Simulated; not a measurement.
# How long does r²SCAN take for GeNO2?

GeNO2 (SMILES [O]1[N]2[O][Ge-]12) has 4 atoms, and is taken here with a charge of −1 and with spin multiplicity 1. A run at the r²SCAN-D4/def2-SVPD level (104 basis functions) took 1.9 s, on 1 thread of an Intel Xeon 6975P-C (Granite Rapids). Every run below took under ten seconds.

Neighbour distances: Ge–O 1.89 Å, Ge–N 1.81 Å, N–O 1.46 Å. Single points, run with an electronic-structure code. Hardware for each run: 1 thread of an Intel Xeon 6975P-C (Granite Rapids).

| Method | Basis | Energy (hartree) | HOMO–LUMO gap (eV) | Wall time | Notes |
| --- | --- | --- | --- | --- | --- |
| r²SCAN-D4 | def2-SVPD (104 functions) | −2281.62660 | 3.11 | 1.9 s | no search from other starts |
| HF | STO-3G (33 functions) | −2252.96772 | – | 0.20 s |  |

No ratio is drawn from the two times, since the runs differ in settings. The highest filled level lies above zero in at least one run, where the extra charge is then held only by the finite basis.

The r²SCAN-D4/def2-SVPD run was launched with `dft run input.yaml --threads 1 --pin off --max-ram 2610MiB --events-out events.jsonl --progress --plain --runs-dir runs`.

Each time is the wall time of a single run on a host shared with other jobs, which makes it rough. The times of the program are those of a development build of December 2026. Unless noted, its times include a search for a lower state from other starts. The results hold for the settings shown, and need not be converged.
